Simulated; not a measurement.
# Timings for CH3LiOS: r²SCAN, PBE0 and more

CH3LiOS (SMILES [Li][O]CS) has 7 atoms, and is taken here as neutral and with spin multiplicity 1. A geometry optimisation at the PBE0-D4/def2-TZVP level (131 basis functions) finished in 53 s, on 2 threads of an Arm Neoverse V1. Every run below took under a minute.

Neighbour distances include: C–S 1.87 Å, C–O 1.33 Å, Li–O 1.57 Å, S–H 1.33 Å. Single points, computed with an electronic-structure code. Each run used 2 threads of an Arm Neoverse V1.

| Method | Basis | Energy (hartree) | Wall time | Notes |
| --- | --- | --- | --- | --- |
| r²SCAN-D4 | def2-SVP (70 functions) | −520.56297 | 1.4 s | no search from other starts |
| HF | STO-3G (27 functions) | −513.52084 | 0.16 s |  |

No ratio is drawn from the two times, since the runs differ in settings.

Neighbour distances at the start include: C–S 1.87 Å, C–O 1.33 Å, Li–O 1.57 Å, S–H 1.33 Å. Geometry optimisation, run with an electronic-structure code. Settings: def2-TZVP (131 functions). PBE0-D4 took 53 s on 2 threads of an Arm Neoverse V1. Result: energy −520.66342 hartree, dipole 3.12 D.

The PBE0-D4/def2-TZVP run was launched with `dft run in.yaml --threads 2 --pin off --events-out ev --progress --plain --max-ram 4352MiB`.

Times are wall-clock times, each measured once on a host shared with other jobs, which makes it rough. The times of the program are those of a development build of December 2026. Unless noted, its times include a search for a lower state from other starts. Results belong to these settings; their convergence is not shown here.
